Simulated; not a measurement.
# C2H8GeOSi2 at 3 levels of theory: results, times and hardware

C2H8GeOSi2 (SMILES C#C[SiH]([GeH3])O[SiH3]) has 14 atoms, and is taken here as neutral and with spin multiplicity 1. A run at the CCSD(T)/def2-SVP level (150 basis functions) needed 29 s, on 4 threads of an Arm Neoverse V1.

Neighbour distances include: Ge–Si 2.38 Å, Si–O 1.66 Å, Si–C 1.83 Å, C–C 1.22 Å. Single points, computed with an electronic-structure code. Each one ran with 4 threads of an Arm Neoverse V1.

| Method | Basis | Energy (hartree) | Correlation energy (hartree) | Wall time | Notes |
| --- | --- | --- | --- | --- | --- |
| MP2 | def2-TZVPP (337 functions) | −2809.65509 | −1.04139 | 10 s | 22 frozen orbitals |
| CCSD(T) | def2-SVP (150 functions) | −2808.89698 | −0.94590 | 29 s | 22 frozen orbitals |

No ratio is drawn from the two times, since the runs differ in settings.

Another geometry was used too. Neighbour distances include: Ge–Si 2.34 Å, Si–O 1.62 Å, Si–C 1.86 Å, C–C 1.20 Å. Single point, computed with an electronic-structure code. Settings: def2-SVP (150 functions); no search from other starts. r²SCAN-D4 took 2.1 s on 4 threads of an Arm Neoverse V1. Result: energy −2811.52950 hartree.

The CCSD(T)/def2-SVP run was launched with `dft run input.yaml --threads 4 --pin off --max-ram 7830MiB --events-out events.jsonl --progress --plain --runs-dir runs`.

Each time is the wall time of a single run on a host shared with other jobs, which makes it rough. The program was a development build of December 2026, and later builds may differ in speed. Unless noted, its times include a search for a lower state from other starts. The results hold for the settings shown, and need not be converged.
